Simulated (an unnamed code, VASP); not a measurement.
# YbZn2P2 at 2 levels of theory: results, times and hardware

The system is a crystal of composition YbZn2P2. A run at the HSE06 level (5 atoms, 3×3×2 k mesh) took 33 min in VASP, with 4 MPI ranks on an Intel Xeon Platinum 8375C (Ice Lake).

Cell: 5 atoms, space group P-3m1, edges of 4.068, 4.068 and 6.799 Å, angles of 90°, 90° and 120°, 19.49 Å³ per atom. Single point with forces, stress and populations, run with VASP 6.6.1. Settings: plane waves to 520 eV with PAW (P, Yb, Zn); a 3×3×2 k mesh; spin-polarised. HSE06 took 33 min with 4 MPI ranks on an Intel Xeon Platinum 8375C (Ice Lake). Result: gap 1.28 eV, pressure −1.3 GPa, largest force 0.032 eV/Å.

The time of HSE06 includes a first step with PBE, which took 6.4 min.

Starting cell: 5 atoms, space group P-3m1, edges of 4.048, 4.048 and 6.766 Å, angles of 90°, 90° and 120°, 19.21 Å³ per atom. Relaxation of cell and atoms, computed with the unnamed code. Settings: plane waves to 420 eV with PAW; a 9×9×6 k mesh; no spin polarisation; PBE. Result: relaxed volume 18.81 Å³/atom, no gap.

Each step of the HSE06 run was launched with `mpirun -np 4 vasp_std > vasp.out`.

Times are wall-clock times, each measured once on a host shared with other jobs, which makes it rough. Gaps are read on the k mesh, which can miss the band edges. The results hold for the settings shown, and need not be converged.
